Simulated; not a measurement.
# Cs3GaBr6: results and run times by method

The system is a crystal of composition Cs3GaBr6. A run at the r²SCAN level (10 atoms, 4×4×4 k mesh) took 73 s, on 2 threads of an Arm Neoverse N1.

Cell: 10 atoms, space group Fm-3m, edges of 8.448 Å, angles of 60°, 42.63 Å³ per atom. Single points with forces, stress, Bader charges and fields on a grid, run with an electronic-structure code. Settings: no spin polarisation.
- PBE (plane waves to 420 eV with PAW; 6×6×6 mesh): 81 s on 1 thread of an Arm Neoverse V1; gap 2.33 eV, pressure 0.0 GPa, largest force 0.008 eV/Å
- r²SCAN (plane waves to 500 eV with PAW; 4×4×4 mesh): 73 s on 2 threads of an Arm Neoverse N1; gap 2.83 eV, pressure −0.7 GPa, largest force 0.164 eV/Å

No cost ratio is given, since the runs differ in hardware and settings.

The r²SCAN run was launched with `dft run input.yaml --threads 2 --pin off --max-ram 4096MiB --backend cpu --events-out ev --progress --plain --runs-dir out`.

Each time is the wall time of a single run on a host shared with other jobs, which makes it rough. The times of the program are those of a development build of December 2026. Gaps are read on the k mesh, which can miss the band edges. The results hold for the settings shown, and need not be converged.
